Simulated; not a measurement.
# CH2AlBO: results and run times by method

CH2AlBO has 6 atoms, and is taken here with a charge of +1 and with spin multiplicity 2. A run at the CCSD(T)/def2-TZVPP level (163 basis functions) needed 71 s, on 2 threads of an Arm Neoverse V1. Every run below took under five minutes.

Neighbour distances include: Al–B 1.94 Å, C–O 1.16 Å, B–C 1.44 Å, Al–H 1.58 Å. Single points, run with an electronic-structure code. Settings: unrestricted. Hardware for each run: 2 threads of an Arm Neoverse V1.

| Method | Basis | Energy (hartree) | Correlation energy (hartree) | Wall time | Notes |
| --- | --- | --- | --- | --- | --- |
| PBE-D4 | def2-TZVPP (163 functions) | −381.23703 | – | 2.7 s |  |
| r²SCAN-D4 | def2-TZVPP (163 functions) | −381.43241 | – | 6.5 s |  |
| B3LYP-D4 | def2-TZVPP (163 functions) | −381.56666 | – | 3.3 s |  |
| PBE0-D4 | def2-TZVPP (163 functions) | −381.25707 | – | 3.8 s |  |
| ωB97M-V | def2-TZVPP (163 functions) | −381.46911 | – | 12 s |  |
| B2PLYP | def2-TZVPP (163 functions) | −381.31122 | – | 5.5 s | 8 frozen orbitals |
| MP2 | def2-QZVPP (301 functions) | −380.80908 | −0.54750 | 22 s | 8 frozen orbitals |
| CCSD(T) | def2-TZVPP (163 functions) | −380.80785 | −0.55891 | 71 s | 8 frozen orbitals |

No ratio to PBE-D4/def2-TZVPP is drawn for the higher levels, because of different settings or searches for a lower state.

The CCSD(T)/def2-TZVPP run was launched with `dft run in.yaml --threads 2 --pin off --events-out ev --progress --plain --max-ram 4352MiB`.

Each time is the wall time of a single run on a shared host, where other jobs can slow it. The program was a development build of December 2026, and later builds may differ in speed. Unless noted, its times include a search for a lower state from other starts. The results hold for the settings shown, and need not be converged.
